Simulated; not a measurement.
# Timings for C4H9ClSi: r²SCAN, CCSD(T) and more

C4H9ClSi (SMILES C=CC(Cl)[SiH2]C) has 15 atoms, and is taken here as neutral and with spin multiplicity 1. A run at the CCSD(T)/def2-SVP level (137 basis functions) needed 61 s, on 2 threads of an AMD EPYC (Zen 3).

Neighbour distances include: C–Cl 1.82 Å, Si–C 1.87 to 1.91 Å, C–C 1.33 to 1.49 Å, Si–H 1.49 to 1.50 Å. Single points, run with an electronic-structure code. Each run used 2 threads of an AMD EPYC (Zen 3).

| Method | Basis | Energy (hartree) | Correlation energy (hartree) | Wall time | Notes |
| --- | --- | --- | --- | --- | --- |
| MP2 | def2-TZVPP (334 functions) | −906.20300 | −0.99069 | 35 s | 14 frozen orbitals |
| CCSD(T) | def2-SVP (137 functions) | −905.67024 | −0.89211 | 61 s | 14 frozen orbitals |

No ratio is drawn from the two times, since the runs differ in settings.

Another geometry was used too. Neighbour distances include: C–Cl 1.80 Å, Si–C 1.89 to 1.93 Å, C–C 1.32 to 1.48 Å, Si–H 1.46 to 1.47 Å. Single point, computed with an electronic-structure code. Settings: def2-SVP (137 functions); no search from other starts. r²SCAN-D4 took 6.3 s on 2 threads of an AMD EPYC (Zen 3). Result: energy −907.01058 hartree, HOMO–LUMO gap 5.40 eV.

The CCSD(T)/def2-SVP run was launched with `dft run input.yaml --threads 2 --pin off --max-ram 5220MiB --events-out events.jsonl --progress --plain --runs-dir runs`.

Each time is the wall time of a single run on a shared host, where other jobs can slow it. The program was a development build of December 2026, and later builds may differ in speed. Unless noted, its times include a search for a lower state from other starts. Results belong to these settings; their convergence is not shown here.
